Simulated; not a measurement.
# What B97 and ωB97M-V cost for C2H5AlBrCl

C2H5AlBrCl has 10 atoms, and is taken here with a charge of +1 and with spin multiplicity 2. A run at the ωB97M-V/def2-mTZVPP level (148 basis functions) finished in 2.5 min, on 4 threads of an Arm Neoverse N1. Every run below took under five minutes.

Neighbour distances include: Al–Br 2.25 Å, Al–Cl 2.09 Å, Al–C 1.94 Å, C–C 1.53 Å. Single point with forces, computed with an electronic-structure code. Settings: def2-mTZVPP (148 functions); unrestricted. ωB97M-V took 2.5 min on 4 threads of an Arm Neoverse N1. Result: energy −3355.58014 hartree.

Another geometry was used too. Neighbour distances include: Al–Br 2.07 Å, Al–Cl 1.92 Å, Al–C 1.79 Å, C–C 1.40 Å. The geometry need not be a minimum. Single point, computed with an electronic-structure code. Settings: 6-31G (81 functions); unrestricted. B97 took 14 s on 4 threads of an Arm Neoverse N1. Result: energy −3354.97202 hartree.

The ωB97M-V/def2-mTZVPP run was launched with `dft run in.yaml --threads 4 --pin off --events-out ev --progress --plain --max-ram 10444MiB`.

Times are wall-clock times, each measured once on a host shared with other jobs, which makes it rough. The program was a development build of December 2026, and later builds may differ in speed. Unless noted, its times include a search for a lower state from other starts. Results belong to these settings; their convergence is not shown here.
